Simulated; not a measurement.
# What LDA and CCSD(T) cost for CH8Sn2

CH8Sn2 (SMILES [SnH3][CH2][SnH3]) has 11 atoms, and is taken here as neutral and with spin multiplicity 1. A run at the CCSD(T)/def2-TZVPP level (243 basis functions) finished in 6.6 min, on 4 threads of an Intel Xeon Platinum 8488C (Sapphire Rapids). Every run below took under ten minutes.

Neighbour distances: Sn–C 2.14 Å, Sn–H 1.71 Å, C–H 1.09 Å. Single points, computed with an electronic-structure code. Settings: core potential. Each run used 4 threads of an Intel Xeon Platinum 8488C (Sapphire Rapids).

| Method | Basis | Energy (hartree) | Correlation energy (hartree) | HOMO–LUMO gap (eV) | Dipole (D) | Wall time | Notes |
| --- | --- | --- | --- | --- | --- | --- | --- |
| LDA | def2-TZVPP (243 functions) | −470.36073 | – | 5.88 | – | 5.0 s |  |
| revPBE-D4 | def2-TZVPP (243 functions) | −471.57513 | – | 5.96 | – | 6.5 s |  |
| B97M-V | def2-TZVPP (243 functions) | −471.49337 | – | 6.32 | – | 17 s |  |
| r²SCAN-D4 | def2-TZVPP (243 functions) | −471.61173 | – | 6.55 | 0.82 | 11 s | also forces |
| CAM-B3LYP-D4 | def2-TZVPP (243 functions) | −471.42570 | – | 9.81 | – | 9.6 s |  |
| HSE06-D4 | def2-TZVPP (243 functions) | −471.43219 | – | 7.01 | – | 10 s |  |
| PBE0-D4 | def2-TZVPP (243 functions) | −471.43979 | – | 7.76 | – | 9.5 s |  |
| B2PLYP | def2-TZVPP (243 functions) | −471.00921 | – | – | – | 16 s | 9 frozen orbitals |
| MP2 | def2-QZVPP (461 functions) | −470.49124 | −1.29801 | – | – | 55 s | 9 frozen orbitals |
| RPA@PBE | def2-TZVPP (243 functions) | −470.47747 | −1.34441 | – | – | 17 s | 9 frozen orbitals |
| CCSD(T) | def2-TZVPP (243 functions) | −470.10691 | −0.91944 | – | – | 6.6 min | 9 frozen orbitals |

No ratio to LDA/def2-TZVPP is drawn for the higher levels, because of different settings or possibly different loads on the hosts.

Times are wall-clock times, each measured once on a host shared with other jobs, which makes it rough. The times of the program are those of a development build of December 2026. Unless noted, its times include a search for a lower state from other starts. Results belong to these settings; their convergence is not shown here.
